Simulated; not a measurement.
# How long does PBE-QIDH take for Pt3H2?

Pt3H2 has 5 atoms, and is taken here as neutral and with spin multiplicity 1. A run at the PBE-QIDH/def2-SVP level (106 basis functions) needed 8.5 s, on 2 threads of an Intel Xeon 6975P-C (Granite Rapids).

Neighbour distances: Pt–Pt 2.51 to 2.56 Å, Pt–H 1.50 Å. Single points, run with an electronic-structure code. Settings: core potential. Each run used 2 threads of an Intel Xeon 6975P-C (Granite Rapids).

| Method | Basis | Energy (hartree) | HOMO–LUMO gap (eV) | Wall time | Notes |
| --- | --- | --- | --- | --- | --- |
| PBE-D4 | def2-TZVP (132 functions) | −359.37183 | 0.09 | 1.2 s | no search from other starts; started from an earlier run |
| revPBE-D4 | def2-TZVP (132 functions) | −359.50695 | 0.11 | 1.2 s | no search from other starts; started from an earlier run |
| B97M-V | def2-TZVP (132 functions) | −359.15657 | 0.26 | 5.5 s | no search from other starts; started from an earlier run |
| r²SCAN-D4 | def2-TZVP (132 functions) | −359.37636 | 0.24 | 2.8 s | no search from other starts; started from an earlier run |
| PBE0-D4 | def2-TZVP (132 functions) | −359.18370 | 1.85 | 1.8 s | no search from other starts; started from an earlier run |
| r²SCAN0-D4 | def2-TZVP (132 functions) | −359.15990 | 1.96 | 3.2 s | no search from other starts; started from an earlier run |
| ωB97M-V | def2-TZVP (132 functions) | −358.90062 | 5.75 | 8.5 s | no search from other starts; started from an earlier run |
| PBE-QIDH | def2-SVP (106 functions) | −358.51302 | – | 8.5 s | no frozen orbitals; also forces |

No ratio to PBE-D4/def2-TZVP is drawn for the higher levels, because of different settings or a start from an earlier run.

The PBE-QIDH/def2-SVP run was launched with `dft run in.yaml --threads 2 --pin off --events-out ev --progress --plain --max-ram 4352MiB`.

Each time is the wall time of a single run on a host shared with other jobs, which makes it rough. The times of the program are those of a development build of December 2026. Unless noted, its times include a search for a lower state from other starts. Results belong to these settings; their convergence is not shown here.
